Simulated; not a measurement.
# Li4ZrN2 at 2 levels of theory: results, times and hardware

The system is a crystal of composition Li4ZrN2. A run at the r²SCAN level (7 atoms, 12×12×4 k mesh) needed 8.6 s, on 1 thread of an AMD EPYC 9R45 (Zen 5). Every run below took under ten seconds.

Cell: 7 atoms, space group P-3m1, edges of 3.309, 3.309 and 9.043 Å, angles of 90°, 90° and 120°, 12.25 Å³ per atom. Single points with forces and stress, run with an electronic-structure code. Settings: no spin polarisation. Each run used 1 thread of an AMD EPYC 9R45 (Zen 5).

| Method | Basis | k mesh | Gap (eV) | Pressure (GPa) | Largest force (eV/Å) | Wall time |
| --- | --- | --- | --- | --- | --- | --- |
| PBE | PAW, 420 eV | 6×6×4 | none | 0.0 | 0.074 | 1.5 s |
| r²SCAN | PAW, 500 eV | 12×12×4 | none | −0.8 | 0.160 | 8.6 s |

No cost ratio is given, since the runs differ in settings.

The r²SCAN run was launched with `dft run input.yaml --threads 1 --pin off --max-ram 2560MiB --backend cpu --events-out ev --progress --plain --runs-dir out`.

Each time is the wall time of a single run on a shared host, where other jobs can slow it. The times of the program are those of a development build of December 2026. Results belong to these settings; their convergence is not shown here.
